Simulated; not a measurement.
# How long does PBE0 take for C4H11N?

C4H11N (SMILES CC[NH+]CC) has 16 atoms, and is taken here with a charge of +1 and with spin multiplicity 2. A run at the PBE0-D4/def2-TZVP level (221 basis functions) needed 21 s, on 2 threads of an AMD EPYC (Zen 3). Every run below took under a minute.

Neighbour distances: C–N 1.41 Å, C–C 1.52 Å, N–H 1.02 Å, C–H 1.09 to 1.11 Å. Single points, run with an electronic-structure code. Settings: unrestricted. Each one ran with 2 threads of an AMD EPYC (Zen 3).
- r²SCAN-D4 (def2-SVP, 125 functions; no search from other starts): 9.3 s; energy −213.21500 hartree
- HF (STO-3G, 36 functions): 0.83 s; energy −209.57751 hartree

No ratio is drawn from the two times, since the runs differ in settings.

Another geometry was used too. Neighbour distances: C–N 1.43 Å, C–C 1.51 to 1.52 Å, N–H 1.03 Å, C–H 1.10 to 1.12 Å. Single point, run with an electronic-structure code. Settings: def2-TZVP (221 functions); unrestricted. PBE0-D4 took 21 s on 2 threads of an AMD EPYC (Zen 3). Result: energy −213.32812 hartree.

The PBE0-D4/def2-TZVP run was launched with `dft run input.yaml --threads 2 --pin off --max-ram 4350MiB --events-out events.jsonl --progress --plain --runs-dir runs`.

Times are wall-clock times, each measured once on a shared host, where other jobs can slow it. The times of the program are those of a development build of December 2026. Unless noted, its times include a search for a lower state from other starts. Results belong to these settings; their convergence is not shown here.
